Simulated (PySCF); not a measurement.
# C6H8O2: results and run times by method

C6H8O2 (SMILES C=CC=C(C)C(=O)O) has 16 atoms, and is taken here as neutral and with spin multiplicity 1. A TDDFT calculation at the PBE0/def2-SVPD level (230 basis functions) finished in 54 s in PySCF, on 1 thread of an Intel Xeon Platinum 8259CL (Cascade Lake). Every run below took under a minute.

Neighbour distances: C–O 1.21 to 1.35 Å, C–C 1.33 to 1.50 Å, O–H 0.97 Å, C–H 1.08 to 1.09 Å. TDDFT calculations with polarisability, run with PySCF 2.14.0 (with in-house routines). Settings: def2-SVPD (230 functions); density fitting. Each one ran with 1 thread of an Intel Xeon Platinum 8259CL (Cascade Lake).
- PBE0 (6 singlets and 2 triplets): 54 s; lowest singlet excitation 4.49 eV, HOMO–LUMO gap 5.00 eV
- ωB97X-D (1 singlet): 46 s; lowest singlet excitation 4.82 eV, HOMO–LUMO gap 8.44 eV

No ratio is drawn from the two times, since the runs differ in settings.

Times are wall-clock times, each measured once on a shared host, where other jobs can slow it. The results hold for the settings shown, and need not be converged.
